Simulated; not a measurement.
ZnNH4OF at 2 levels of theory: results, times and hardware

ZnNH4OF has 8 atoms, and is taken here as neutral and with spin multiplicity 1. A geometry optimisation at the B3LYP-D4/def2-SVP level (93 basis functions) needed 24 s, on 2 threads of an Intel Xeon Gold 6455B (Sapphire Rapids).

Neighbour distances at the start: Zn–F 1.77 Å, Zn–O 1.77 Å, O–H 0.97 Å, N–H 1.02 Å. No bond of normal length joins ZnHOF and NH3, which come within 2.18 Å. Geometry optimisation, computed with an electronic-structure code. Settings: def2-SVP (93 functions); unrestricted. B3LYP-D4 took 24 s on 2 threads of an Intel Xeon Gold 6455B (Sapphire Rapids). Result: energy −2011.29908 hartree, dipole 3.70 D.

Neighbour distances at the start: Zn–F 1.77 Å, Zn–O 1.76 Å, O–H 0.96 Å, N–H 1.02 Å. No bond of normal length joins ZnHOF and NH3, which come within 2.18 Å. Geometry optimisation, computed with an electronic-structure code. Settings: def2-SVP (93 functions). PBE0 took 13 s on 2 threads of an AMD EPYC 9R45 (Zen 5). Result: energy −2010.75744 hartree, dipole 3.77 D.

The B3LYP-D4 run was launched with:
    dft run input.yaml --threads 2 --pin off --max-ram 3072MiB --backend cpu --events-out ev --progress --plain --runs-dir out

Times are wall-clock times, each measured once on a host shared with other jobs, which makes it rough. The program was a development build of December 2026, and later builds may differ in speed. Unless noted, its times include a search for a lower state from other starts. The results hold for the settings shown, and need not be converged.
